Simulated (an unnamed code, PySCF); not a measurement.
# C3H10N2Si: results and run times by method

C3H10N2Si (SMILES CN1CCN[SiH2]1) has 16 atoms, and is taken here as neutral and with spin multiplicity 1. A run at the CCSD(T)/def2-SVP level (138 basis functions) finished in 15 s in the unnamed code, on 4 threads of an Arm Neoverse V2.

Neighbour distances include: Si–N 1.74 to 1.75 Å, C–N 1.44 to 1.46 Å, C–C 1.54 Å, Si–H 1.50 Å. Single points, computed with the unnamed code. Each run used 4 threads of an Arm Neoverse V2.
- MP2 (def2-TZVPP, 337 functions; 10 frozen orbitals): 6.0 s; energy −518.43981 hartree, correlation energy −1.05527 hartree
- CCSD(T) (def2-SVP, 138 functions; 10 frozen orbitals): 15 s; energy −517.97150 hartree, correlation energy −0.94865 hartree

No ratio is drawn from the two times, since the runs differ in settings.

Another geometry was used too. Neighbour distances include: Si–N 1.72 Å, C–N 1.43 to 1.45 Å, C–C 1.53 Å, Si–H 1.47 Å. NMR calculation with field gradients and fields on a grid, computed with PySCF 2.14.0 (with in-house routines). Settings: pcSseg-1 (159 functions); density fitting; PBE0. Result: mean C shielding 140.0 ppm, mean H shielding 28.60 ppm, HOMO–LUMO gap 6.78 eV.

Neighbour distances include: Si–N 1.72 Å, C–N 1.43 to 1.45 Å, C–C 1.53 Å, Si–H 1.47 Å. Single point, run with the unnamed code. Settings: def2-SVP (138 functions); no search from other starts. r²SCAN-D4 took 1.5 s on 4 threads of an Arm Neoverse V2. Result: energy −518.92781 hartree.

The CCSD(T)/def2-SVP run was launched with `dft run input.yaml --threads 4 --pin off --max-ram 7830MiB --events-out events.jsonl --progress --plain --runs-dir runs`.

Each time is the wall time of a single run on a host shared with other jobs, which makes it rough. The times of the unnamed code are those of a development build of December 2026. Unless noted, its times include a search for a lower state from other starts. The results hold for the settings shown, and need not be converged.
